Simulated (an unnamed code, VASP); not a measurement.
The cost of calculations on Li3LaBi2

The system is a crystal of composition Li3LaBi2. A relaxation of cell and atoms at the r²SCAN+rVV10 level (6 atoms, 6×6×6 k mesh) needed 6.1 min in the unnamed code, on 2 threads of an Intel Xeon at 2.7 GHz.

Starting cell: 6 atoms, space group Immm, edges of 6.862 Å, angles of 142.1°, 134.1° and 61°, 23.48 Å³ per atom. Relaxation of cell and atoms, run with the unnamed code. Settings: plane waves to 500 eV with PAW; a 6×6×6 k mesh; no spin polarisation. r²SCAN+rVV10 took 6.1 min on 2 threads of an Intel Xeon at 2.7 GHz. Result: relaxed volume 23.88 Å³/atom, no gap.

The cell is the same as at the start above. Single point with forces and stress, run with VASP 6.6.1. Settings: plane waves to 750 eV with PAW (Bi_d, La, Li_sv); a 6×6×6 k mesh; no spin polarisation; PBEsol. Result: no gap, pressure −0.1 GPa.

The r²SCAN+rVV10 run was launched with:
    dft run input.yaml --threads 2 --pin off --max-ram 2211MiB --backend cpu --events-out ev --progress --plain --runs-dir out

Times are wall-clock times, each measured once on a host shared with other jobs, which makes it rough. The unnamed code was a development build of December 2026, and later builds may differ in speed. Results belong to these settings; their convergence is not shown here.
